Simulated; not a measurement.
# Timings for C3H6ClF: PBE, CCSD(T) and more

C3H6ClF (SMILES CC(F)CCl) has 11 atoms, and is taken here as neutral and with spin multiplicity 1. A run at the CCSD(T)/def2-TZVPP level (250 basis functions) took 2.7 min, on 4 threads of an Arm Neoverse V2. Every run below took under five minutes.

Neighbour distances: C–Cl 1.78 Å, C–F 1.39 Å, C–C 1.50 to 1.52 Å, C–H 1.09 Å. Single points, run with an electronic-structure code. Each run used 4 threads of an Arm Neoverse V2.

| Method | Basis | Energy (hartree) | Correlation energy (hartree) | HOMO–LUMO gap (eV) | Dipole (D) | Wall time | Notes |
| --- | --- | --- | --- | --- | --- | --- | --- |
| PBE-D4 | def2-TZVPP (250 functions) | −677.64005 | – | 6.69 | 0.49 | 2.4 s | also forces |
| r²SCAN-D4 | def2-TZVPP (250 functions) | −677.93710 | – | 7.34 | 0.53 | 4.7 s | also forces |
| B3LYP-D4 | def2-TZVPP (250 functions) | −678.11376 | – | 8.73 | 0.50 | 4.5 s | also forces |
| PBE0-D4 | def2-TZVPP (250 functions) | −677.69604 | – | 9.28 | – | 2.9 s |  |
| ωB97X-V | def2-TZVPP (250 functions) | −677.94849 | – | 13.99 | – | 7.0 s |  |
| B2PLYP | def2-TZVPP (250 functions) | −677.78471 | – | – | – | 5.0 s | 9 frozen orbitals |
| MP2 | def2-QZVPP (478 functions) | −677.19808 | −1.03502 | – | – | 22 s | 9 frozen orbitals |
| CCSD(T) | def2-TZVPP (250 functions) | −677.18306 | −1.04252 | – | – | 2.7 min | 9 frozen orbitals |

At the same numerical settings on the same kind of machine, r²SCAN-D4/def2-TZVPP took about 2.0 times as long as PBE-D4/def2-TZVPP, and B3LYP-D4/def2-TZVPP about 1.9 times. No ratio to PBE-D4/def2-TZVPP is drawn for the other higher levels, since the runs differ in settings.

The CCSD(T)/def2-TZVPP run was launched with `dft run in.yaml --threads 4 --pin off --events-out ev --progress --plain --max-ram 10444MiB`.

Times are wall-clock times, each measured once on a host shared with other jobs, which makes it rough. The program was a development build of December 2026, and later builds may differ in speed. Unless noted, its times include a search for a lower state from other starts. The results hold for the settings shown, and need not be converged.
